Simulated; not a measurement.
CH5FN2O at 2 levels of theory: results, times and hardware

CH5FN2O has 10 atoms, and is taken here with a charge of −1 and with spin multiplicity 2. A run at the PBE-QIDH/def2-TZVPP level (225 basis functions) took 40 s, on 4 threads of an Arm Neoverse V1. Every run below took under a minute.

Neighbour distances include: C–F 1.38 Å, C–O 1.40 Å, C–N 1.42 Å, O–H 0.96 Å. Single points with forces, run with an electronic-structure code. Settings: unrestricted. Hardware for each run: 4 threads of an Arm Neoverse V1.

Method            Basis                        Energy (hartree)  Wall time  Notes
BHLYP-D3(BJ)-ATM  aug-cc-pVDZ (160 functions)  −325.57834        12 s
PBE-QIDH          def2-TZVPP (225 functions)   −325.37245        40 s       5 frozen orbitals

No cost ratio is given, since the runs differ in settings.

The PBE-QIDH/def2-TZVPP run was launched with:
    dft run in.yaml --threads 4 --pin off --events-out ev --progress --plain --max-ram 10444MiB

Each time is the wall time of a single run on a host shared with other jobs, which makes it rough. The program was a development build of December 2026, and later builds may differ in speed. Unless noted, its times include a search for a lower state from other starts. Results belong to these settings; their convergence is not shown here.
